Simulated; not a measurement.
# What r²SCAN and CCSD(T) cost for NbNH4O3

NbNH4O3 has 9 atoms, and is taken here as neutral and with spin multiplicity 3, which need not be its ground state. A run at the CCSD(T)/def2-SVP level (107 basis functions) took 99 s, on 2 threads of an Arm Neoverse V2. Every run below took under five minutes.

Neighbour distances: Nb–O 1.90 Å, Nb–N 1.99 Å, O–H 0.96 Å, N–H 1.02 Å. Single points, run with an electronic-structure code. Settings: unrestricted; core potential. Hardware for each run: 2 threads of an Arm Neoverse V2.
- MP2 (def2-TZVPP, 236 functions; 4 frozen orbitals): 23 s; energy −339.30662 hartree, correlation energy −1.32609 hartree
- CCSD(T) (def2-SVP, 107 functions; 4 frozen orbitals): 99 s; energy −338.64795 hartree, correlation energy −1.04403 hartree

No cost ratio is given, since the runs differ in settings.

Another geometry was used too. Neighbour distances: Nb–O 1.90 Å, Nb–N 1.75 Å, O–H 0.96 Å, N–H 1.01 Å. Single point, computed with an electronic-structure code. Settings: def2-TZVPD (233 functions); unrestricted; core potential. PBE0 took 2.5 min on 2 threads of an Arm Neoverse V2. Result: energy −339.64153 hartree.

Another geometry was used too. Neighbour distances: Nb–O 1.79 to 1.83 Å, Nb–N 1.92 Å, O–H 0.96 Å, N–H 1.02 Å. Single point, computed with an electronic-structure code. Settings: def2-SVP (107 functions); unrestricted; no search from other starts; core potential. r²SCAN-D4 took 5.7 s on 2 threads of an Arm Neoverse V2. Result: energy −339.53447 hartree.

The CCSD(T)/def2-SVP run was launched with `dft run input.yaml --threads 2 --pin off --max-ram 5220MiB --events-out events.jsonl --progress --plain --runs-dir runs`.

Times are wall-clock times, each measured once on a shared host, where other jobs can slow it. The program was a development build of December 2026, and later builds may differ in speed. Unless noted, its times include a search for a lower state from other starts. The results hold for the settings shown, and need not be converged.
